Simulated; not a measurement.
# The cost of calculations on Cs2H3

Cs2H3 has 5 atoms, and is taken here with a charge of −1 and with spin multiplicity 1. A run at the CCSD(T)/def2-TZVPPD level (129 basis functions) took 7.5 s, on 4 threads of an AMD EPYC 9R45 (Zen 5), building on an earlier run.

Neighbour distances: Cs–Cs 4.44 Å, Cs–H 2.74 to 3.30 Å, H–H 0.77 Å. Single points, run with an electronic-structure code. Settings: no search from other starts; core potential; started from an earlier run. Each one ran with 4 threads of an AMD EPYC 9R45 (Zen 5).

| Method | Basis | Energy (hartree) | Correlation energy (hartree) | HOMO–LUMO gap (eV) | Wall time | Notes |
| --- | --- | --- | --- | --- | --- | --- |
| PBE-D4 | def2-TZVPD (91 functions) | −42.08132 | – | 0.22 | 0.50 s | also forces |
| r²SCAN-D4 | def2-TZVPD (91 functions) | −42.07645 | – | 0.25 | 0.90 s |  |
| CAM-B3LYP-D4 | def2-TZVPD (91 functions) | −42.00299 | – | 1.43 | 0.55 s |  |
| LC-ωPBE | def2-TZVPD (91 functions) | −42.10265 | – | 2.02 | 0.55 s |  |
| ωB97M-V | def2-TZVPD (91 functions) | −41.89580 | – | 1.93 | 2.3 s |  |
| PBE-QIDH | def2-TZVPD (91 functions) | −41.92629 | – | – | 0.55 s | no frozen orbitals |
| MP2 | def2-TZVPD (91 functions) | −41.66481 | −0.28196 | – | 0.20 s | no frozen orbitals |
| RPA@PBE | def2-TZVPD (91 functions) | −41.86303 | −0.49640 | – | 0.75 s | no frozen orbitals |
| CCSD(T) | def2-TZVPPD (129 functions) | −41.80579 | −0.42177 | – | 7.5 s | no frozen orbitals |

No ratio to PBE-D4/def2-TZVPD is drawn for the higher levels, since the runs differ in settings. The highest filled level lies above zero in at least one run, where the extra charge is then held only by the finite basis.

The CCSD(T)/def2-TZVPPD run was launched with `dft run in.yaml --threads 4 --pin off --events-out ev --progress --plain --max-ram 3916MiB`.

Each time is the wall time of a single run on a shared host, where other jobs can slow it. The times of the program are those of a development build of December 2026. The results hold for the settings shown, and need not be converged.
